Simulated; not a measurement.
The cost of calculations on BSnHO

BSnHO (SMILES O=[B][SnH]) has 4 atoms, and is taken here as neutral and with spin multiplicity 1. A run at the CCSD(T)/def2-TZVPP level (126 basis functions) needed 6.6 s, on 2 threads of an Arm Neoverse V1. Every run below took under ten seconds.

Neighbour distances: B–Sn 2.31 Å, B–O 1.21 Å, Sn–H 1.77 Å. Single points, computed with an electronic-structure code. Settings: core potential. Each run used 2 threads of an Arm Neoverse V1.

Method   Basis                       Energy (hartree)  Correlation energy (hartree)  HOMO–LUMO gap (eV)  Dipole (D)  Wall time  Notes
PBE0     def2-TZVPD (142 functions)  −314.92129        –                             3.66                4.17        2.2 s      also forces
CCSD(T)  def2-TZVPP (126 functions)  −314.19680        −0.65152                      –                   –           6.6 s      6 frozen orbitals

No ratio is drawn from the two times, since the runs differ in settings.

Another geometry was used too. Neighbour distances: B–Sn 2.33 Å, B–O 1.19 Å, Sn–H 1.79 Å. Single point, run with an electronic-structure code. Settings: def2-SVP (59 functions); no search from other starts; core potential. r²SCAN-D4 took 0.88 s on 2 threads of an Arm Neoverse V1. Result: energy −314.93224 hartree.

The CCSD(T)/def2-TZVPP run was launched with:
    dft run input.yaml --threads 2 --pin off --max-ram 4350MiB --events-out events.jsonl --progress --plain --runs-dir runs

Times are wall-clock times, each measured once on a shared host, where other jobs can slow it. The times of the program are those of a development build of December 2026. Unless noted, its times include a search for a lower state from other starts. Results belong to these settings; their convergence is not shown here.
